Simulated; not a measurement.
# What PBE and CCSDT(Q) cost for TaSi

TaSi has 2 atoms, and is taken here as neutral and with spin multiplicity 4, which need not be its ground state. A run at the CCSDT(Q)/def2-TZVPP level (98 basis functions) finished in 39 s, on one NVIDIA H100 GPU and 2 threads of an AMD EPYC 7R13 (Zen 3). Every run below took under a minute.

Neighbour distances: Ta–Si 2.34 Å. Single points, run with an electronic-structure code. Settings: core potential.

| Method | Basis | Energy (hartree) | Correlation energy (hartree) | Wall time | Hardware | Notes |
| --- | --- | --- | --- | --- | --- | --- |
| PBE | def2-TZVPP (98 functions) | −346.20876 | – | 23 s | 1 × NVIDIA H100 + 2 threads, AMD EPYC 7R13 (Zen 3) | unrestricted |
| revPBE | def2-TZVPP (98 functions) | −346.33364 | – | 15 s | 1 × NVIDIA H100 + 2 threads, AMD EPYC 7R13 (Zen 3) | unrestricted |
| r²SCAN | def2-TZVPP (98 functions) | −346.31971 | – | 31 s | 1 × NVIDIA H100 + 2 threads, AMD EPYC 7R13 (Zen 3) | unrestricted |
| HF | def2-TZVPP (98 functions) | −345.18070 | – | 37 s | 1 thread, AMD EPYC 7R13 (Zen 3) | unrestricted |
| B3LYP | def2-TZVPP (98 functions) | −346.35650 | – | 15 s | 1 × NVIDIA H100 + 2 threads, AMD EPYC 7R13 (Zen 3) | unrestricted |
| PBE0 | def2-TZVPP (98 functions) | −346.18298 | – | 16 s | 1 × NVIDIA H100 + 2 threads, AMD EPYC 7R13 (Zen 3) | unrestricted |
| ωB97M-V | def2-TZVPP (98 functions) | −346.19957 | – | 24 s | 1 × NVIDIA H100 + 2 threads, AMD EPYC 7R13 (Zen 3) | unrestricted |
| B2PLYP | def2-TZVPP (98 functions) | −346.01028 | – | 9.0 s | 1 × NVIDIA H100 + 2 threads, AMD EPYC 7R13 (Zen 3) | 9 frozen orbitals; unrestricted |
| RPA@PBE | def2-TZVPP (98 functions) | −345.52856 | −0.40144 | 32 s | 1 × NVIDIA H100 + 2 threads, AMD EPYC 7R13 (Zen 3) | 9 frozen orbitals; unrestricted |
| SC-NEVPT2(5,6) | def2-SVP (50 functions) | −345.22210 | – | 21 s | 1 thread, Arm Neoverse V1 | frozen core; restricted open-shell |
| CCSD(T) | def2-TZVPP (98 functions) | −345.40203 | −0.25838 | 58 s | 1 × NVIDIA H100 + 2 threads, AMD EPYC 7R13 (Zen 3) | 9 frozen orbitals; restricted open-shell |
| CCSDT(Q) | def2-TZVPP (98 functions) | −345.40607 | −0.26242 | 39 s | 1 × NVIDIA H100 + 2 threads, AMD EPYC 7R13 (Zen 3) | 9 frozen orbitals; restricted open-shell |

No ratio to PBE/def2-TZVPP is drawn for the higher levels, because of different hardware or settings or searches for a lower state. ⟨S²⟩ of the unrestricted determinant reaches 5.15, against 3.75 for a pure spin state. CCSDT(Q)/def2-TZVPP lies 4.04 millihartree below CCSD(T)/def2-TZVPP. The T1 diagnostic reaches 0.057, so coupled cluster is less dependable here than usual.

The CCSDT(Q)/def2-TZVPP run was launched with `dft run in.yaml --threads 2 --pin off --events-out ev --progress --plain --max-ram 24576MiB --backend cuda --devices 0, --max-vram 18GiB`.

Each time is the wall time of a single run on a shared host, where other jobs can slow it. Other jobs may have used the GPU too. The times of the program are those of a development build of December 2026. Unless noted, its times include a search for a lower state from other starts. The results hold for the settings shown, and need not be converged.
